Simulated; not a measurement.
# How long does r²SCAN take for Si3H4Te?

Si3H4Te (SMILES [SiH3][Si]1=[SiH][Te]1) has 8 atoms, and is taken here as neutral and with spin multiplicity 1. A run at the r²SCAN-D4/def2-SVP level (100 basis functions) finished in 1.0 s, on 2 threads of an Intel Xeon 6975P-C (Granite Rapids). Every run below took under ten seconds.

Neighbour distances: Si–Te 2.43 to 2.86 Å, Si–Si 2.27 to 2.29 Å, Si–H 1.47 to 1.52 Å. Single points, computed with an electronic-structure code. Each run used 2 threads of an Intel Xeon 6975P-C (Granite Rapids).

| Method | Basis | Energy (hartree) | HOMO–LUMO gap (eV) | Wall time | Notes |
| --- | --- | --- | --- | --- | --- |
| r²SCAN-D4 | def2-SVP (100 functions) | −1138.61848 | 1.50 | 1.0 s | no search from other starts; core potential |
| HF | STO-3G (58 functions) | −7406.22752 | – | 0.32 s |  |

No cost ratio is given, since the runs differ in settings.

The r²SCAN-D4/def2-SVP run was launched with `dft run input.yaml --threads 2 --pin off --max-ram 4350MiB --events-out events.jsonl --progress --plain --runs-dir runs`.

Each time is the wall time of a single run on a shared host, where other jobs can slow it. The times of the program are those of a development build of December 2026. Unless noted, its times include a search for a lower state from other starts. The results hold for the settings shown, and need not be converged.
